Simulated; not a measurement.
# C4H3BrN2O: results and run times by method

C4H3BrN2O (SMILES O=Cc1cc(Br)n[nH]1) has 11 atoms, and is taken here as neutral and with spin multiplicity 1. A run at the CCSD(T)/def2-SVP level (145 basis functions) finished in 88 s, on 2 threads of an Arm Neoverse V2. Every run below took under five minutes.

Neighbour distances include: C–Br 1.88 Å, C–O 1.21 Å, N–N 1.33 Å, C–N 1.33 to 1.36 Å. Single points, run with an electronic-structure code. Each run used 2 threads of an Arm Neoverse V2.

| Method | Basis | Energy (hartree) | Correlation energy (hartree) | Wall time | Notes |
| --- | --- | --- | --- | --- | --- |
| MP2 | def2-TZVPP (307 functions) | −2911.01114 | −1.53154 | 20 s | 16 frozen orbitals |
| CCSD(T) | def2-SVP (145 functions) | −2910.09826 | −1.32291 | 88 s | 16 frozen orbitals |

No ratio is drawn from the two times, since the runs differ in settings.

Another geometry was used too. Neighbour distances include: C–Br 1.87 Å, C–O 1.20 Å, N–N 1.32 Å, C–N 1.32 to 1.36 Å. Single point, run with an electronic-structure code. Settings: def2-SVP (145 functions); no search from other starts. r²SCAN-D4 took 3.9 s on 2 threads of an Arm Neoverse V2. Result: energy −2912.32938 hartree, HOMO–LUMO gap 3.69 eV.

The CCSD(T)/def2-SVP run was launched with `dft run input.yaml --threads 2 --pin off --max-ram 5220MiB --events-out events.jsonl --progress --plain --runs-dir runs`.

Times are wall-clock times, each measured once on a host shared with other jobs, which makes it rough. The program was a development build of December 2026, and later builds may differ in speed. Unless noted, its times include a search for a lower state from other starts. Results belong to these settings; their convergence is not shown here.
